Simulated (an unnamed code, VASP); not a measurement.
# MgIn15P15 at 3 levels of theory: results, times and hardware

The system is a supercell of composition MgIn15P15 with a charge of +2 per cell. A run at the PBE0 level (31 atoms, 1×1×1 k mesh) took 20 min in VASP, with 1 MPI rank on an Intel Xeon.

Cell: 31 atoms, edges of 10.233 Å, angles of 109.5°, 26.61 Å³ per atom. Single points with forces and stress, run with VASP 6.6.1. Settings: plane waves to 520 eV with PAW (In_d, Mg, P); a 1×1×1 k mesh; no spin polarisation.
- PBE: 6.1 min with 1 MPI rank on an Intel Xeon Platinum 8481C (Sapphire Rapids); largest force 0.024 eV/Å
- PBE0 (PRECFOCK = Fast; also fields on a grid): 20 min with 1 MPI rank on an Intel Xeon; largest force 0.206 eV/Å
- PBE0 (PRECFOCK = Fast): 2.0 min on one NVIDIA H100 GPU and 1 MPI rank on an AMD EPYC 7R13 (Zen 3); largest force 0.206 eV/Å

No ratio to PBE is drawn for PBE0 (CPU) or PBE0 (GPU), since the runs differ in hardware or settings. The times of PBE0 (CPU) and PBE0 (GPU) include a first step with PBE, which took 3.9 min and 42 s. A busy host probably lengthened the run of PBE0 (GPU).

Cell: 31 atoms, edges of 10.233 Å, angles of 109.5°, 26.61 Å³ per atom. Its atoms' positions may differ from those above. Single points with forces, run with the unnamed code. Settings: no spin polarisation.
- PBE (plane waves to 420 eV with PAW (an earlier set); 2×2×2 shifted mesh) on one NVIDIA H100 GPU and 2 threads of an AMD EPYC 7R13 (Zen 3): gap 1.45 eV, largest force 0.043 eV/Å
- r²SCAN (plane waves to 500 eV with PAW (an earlier set); 1×1×1 shifted mesh) on 8 threads of an Intel Xeon Platinum 8488C (Sapphire Rapids): gap 1.59 eV, largest force 0.082 eV/Å
- r²SCAN (plane waves to 500 eV with PAW (an earlier set); 1×1×1 shifted mesh) on one NVIDIA H100 GPU and 2 threads of an AMD EPYC 7R13 (Zen 3): gap 1.59 eV, largest force 0.082 eV/Å

No ratio to PBE is drawn for r²SCAN (CPU) or r²SCAN (GPU), since the runs differ in hardware or settings.

Each step of the PBE0 (CPU) run was launched with `mpirun -np 1 vasp_gam > vasp.out`.

Times are wall-clock times, each measured once on a shared host, where other jobs can slow it. Other jobs may have used the GPU too. The unnamed code was a development build of December 2026. Gaps lie between the cell's highest filled and lowest empty level on the k mesh. The 1×1×1 mesh is coarse, and a denser one would cost more. Results belong to these settings; their convergence is not shown here.
